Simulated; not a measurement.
Li9: results and run times by method

Li9 has 9 atoms, and is taken here with a charge of +1 and with spin multiplicity 1. A run at the CCSD(T)/def2-TZVPP level (171 basis functions) needed 33 s, on 4 threads of an Arm Neoverse V1, building on an earlier run.

Neighbour distances: Li–Li 2.65 to 3.16 Å. Single points, run with an electronic-structure code. Settings: no search from other starts; started from an earlier run. Each run used 4 threads of an Arm Neoverse V1.

Method   Basis                       Energy (hartree)  Correlation energy (hartree)  HOMO–LUMO gap (eV)  Wall time  Notes
PBE      def2-TZVP (126 functions)   −67.33735         –                             1.39                1.1 s
revPBE   def2-TZVP (126 functions)   −67.54176         –                             1.40                1.1 s
r²SCAN   def2-TZVP (126 functions)   −67.48810         –                             1.55                2.9 s      also forces
HF       def2-TZVP (126 functions)   −66.89537         –                             5.21                0.40 s
LC-ωPBE  def2-TZVP (126 functions)   −67.40166         –                             5.27                1.5 s
r²SCANh  def2-TZVP (126 functions)   −67.48585         –                             1.91                2.9 s
ωB97M-V  def2-TZVP (126 functions)   −67.43511         –                             4.84                6.5 s
MP2      def2-TZVP (126 functions)   −67.28262         −0.38725                      –                   0.60 s     no frozen orbitals
RPA@PBE  def2-TZVP (126 functions)   −67.68960         −0.81554                      –                   2.6 s      no frozen orbitals
CCSD(T)  def2-TZVPP (171 functions)  −67.39127         −0.49517                      –                   33 s       no frozen orbitals

No ratio to PBE/def2-TZVP is drawn for the higher levels, because of different settings or a start from an earlier run.

The CCSD(T)/def2-TZVPP run was launched with:
    dft run in.yaml --threads 4 --pin off --events-out ev --progress --plain --max-ram 3916MiB

Each time is the wall time of a single run on a shared host, where other jobs can slow it. The program was a development build of December 2026, and later builds may differ in speed. The results hold for the settings shown, and need not be converged.
